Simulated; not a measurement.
Si5: results and run times by method

Si5 has 5 atoms, and is taken here with a charge of −1 and with spin multiplicity 2. A run at the PBE0-D4/def2-TZVPD level (215 basis functions) finished in 23 s, on 4 threads of an Arm Neoverse V2. Every run below took under a minute.

Neighbour distances: Si–Si 2.30 to 2.49 Å. Single points, run with an electronic-structure code. Settings: def2-TZVPD (215 functions); unrestricted; no search from other starts. Each run used 4 threads of an Arm Neoverse V2.

Method     Energy (hartree)  Wall time  Notes
PBE-D4     −1446.79091       11 s       started from an earlier run
r²SCAN-D4  −1447.36148       31 s       started from an earlier run
PBE0-D4    −1446.89822       23 s

No ratio to PBE-D4 is drawn for r²SCAN-D4 or PBE0-D4, because of different settings or a start from an earlier run. The highest filled level lies above zero in at least one run, where the extra charge is then held only by the finite basis.

The PBE0-D4 run was launched with:
    dft run in.yaml --threads 4 --pin off --events-out ev --progress --plain --max-ram 4787MiB

Each time is the wall time of a single run on a shared host, where other jobs can slow it. The times of the program are those of a development build of December 2026. The results hold for the settings shown, and need not be converged.
